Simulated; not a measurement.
# What PBE and CCSD(T) cost for GeSiNH9

GeSiNH9 has 12 atoms, and is taken here as neutral and with spin multiplicity 1. A run at the CCSD(T)/def2-TZVPP level (247 basis functions) took 3.4 min, on 4 threads of an AMD EPYC.

Neighbour distances: Ge–Si 2.38 Å, Ge–H 1.54 Å, Si–H 1.49 Å, N–H 1.01 Å. No bond of normal length joins GeSiH6 and NH3, which come within 2.97 Å. The geometry need not be a minimum. Single points, run with an electronic-structure code. Each run used 4 threads of an AMD EPYC.

| Method | Basis | Energy (hartree) | Correlation energy (hartree) | HOMO–LUMO gap (eV) | Wall time | Notes |
| --- | --- | --- | --- | --- | --- | --- |
| LDA | def2-TZVPP (247 functions) | −2421.82128 | – | – | 2.3 s |  |
| PBE-D4 | def2-TZVPP (247 functions) | −2426.13736 | – | – | 3.5 s |  |
| B97M-V | def2-TZVPP (247 functions) | −2426.21659 | – | – | 11 s |  |
| r²SCAN-D4 | def2-TZVPP (247 functions) | −2426.61328 | – | – | 5.5 s |  |
| HF | STO-3G (41 functions) | −2396.31807 | – | – | 0.40 s |  |
| B3LYP-D4 | def2-TZVPP (247 functions) | −2426.77857 | – | – | 4.6 s |  |
| PBE0-D4 | def2-TZVPP (247 functions) | −2426.23305 | – | 8.15 | 5.5 s |  |
| ωB97M-V | def2-TZVPP (247 functions) | −2426.49231 | – | – | 13 s |  |
| PBE-QIDH | def2-TZVPP (247 functions) | −2425.80902 | – | – | 10 s | 15 frozen orbitals |
| MP2 | def2-QZVPP (486 functions) | −2424.99973 | −0.93197 | – | 47 s | 15 frozen orbitals |
| RPA@PBE | def2-TZVPP (247 functions) | −2425.07823 | −1.12106 | – | 9.0 s | 15 frozen orbitals |
| CCSD(T) | def2-TZVPP (247 functions) | −2424.72865 | −0.71487 | – | 3.4 min | 15 frozen orbitals |

On like hardware and at like settings, PBE-QIDH/def2-TZVPP took about 2.9 times as long as PBE-D4/def2-TZVPP, RPA@PBE/def2-TZVPP about 2.6 times and CCSD(T)/def2-TZVPP about 58 times. No ratio to PBE-D4/def2-TZVPP is drawn for MP2/def2-QZVPP, since the runs differ in settings.

The CCSD(T)/def2-TZVPP run was launched with `dft run in.yaml --threads 4 --pin off --events-out ev --progress --plain --max-ram 9574MiB`.

Each time is the wall time of a single run on a host shared with other jobs, which makes it rough. The times of the program are those of a development build of December 2026. Unless noted, its times include a search for a lower state from other starts. The results hold for the settings shown, and need not be converged.
